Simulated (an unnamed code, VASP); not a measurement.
# What PBE and HSE06 cost for Y

The system is a periodic cell of composition Y. A run at the HSE06 level (1 atom, 1×1×1 k mesh) took 19 s in the unnamed code, on 4 threads of an Intel Xeon 6975P-C (Granite Rapids).

Cell: 1 atom, edges of 14.000, 14.400 and 14.800 Å, angles of 90°. Single points, run with the unnamed code. Settings: a 1×1×1 k mesh; spin-polarised; symmetry off.

| Method | Basis | Gap (eV) | Net moment (μB) | Wall time | Hardware | Notes |
| --- | --- | --- | --- | --- | --- | --- |
| PBE | PAW (another set), 420 eV | 0.56 | 1.00 | 17 s | 4 threads, Arm Neoverse V1 | also fields on a grid |
| r²SCAN | PAW (another set), 500 eV | 1.28 | 1.00 | 15 min | 4 threads, Arm Neoverse V1 |  |
| HSE06 | PAW (another set), 420 eV | 1.87 | 1.00 | 19 s | 4 threads, Intel Xeon 6975P-C (Granite Rapids) | also fields on a grid |
| r²SCAN0 | PAW (another set), 500 eV | 3.01 | 1.00 | 3.3 min | 4 threads, Arm Neoverse V1 |  |
| r²SCANh | PAW (another set), 500 eV | 2.02 | 1.00 | 3.3 min | 4 threads, Arm Neoverse V1 |  |

No ratio to PBE is drawn for the higher levels, since the runs differ in hardware or settings. The gap is 1.31 eV wider with HSE06 than with PBE.

The cell is the same as above. Single points with populations, run with VASP 6.6.1. Settings: a 1×1×1 k mesh; spin-polarised; symmetry off.

| Method | Basis | Gap (eV) | Net moment (μB) | Hardware | Notes |
| --- | --- | --- | --- | --- | --- |
| PBE | PAW (Y_sv), 400 eV | 0.56 | 1.00 | 1 MPI rank, Intel Xeon |  |
| r²SCAN | PAW (Y_sv), 440 eV | 1.28 | 1.00 | 1 MPI rank, AMD EPYC (Zen 5) | also fields on a grid |
| PBE0 | PAW (Y_sv), 400 eV | 2.64 | 1.00 | 1 MPI rank, Intel Xeon |  |

From PBE to PBE0 the gap goes from 0.56 to 2.64 eV.

The HSE06 run was launched with `dft run input.yaml --threads 4 --pin off --max-ram 10240MiB --backend cpu --events-out ev --progress --plain --runs-dir out`.

Times are wall-clock times, each measured once on a host shared with other jobs, which makes it rough. The unnamed code was a development build of December 2026, and later builds may differ in speed. With spin, its times can include a search for a lower state. Gaps lie between the cell's highest filled and lowest empty level on the k mesh. The results hold for the settings shown, and need not be converged.
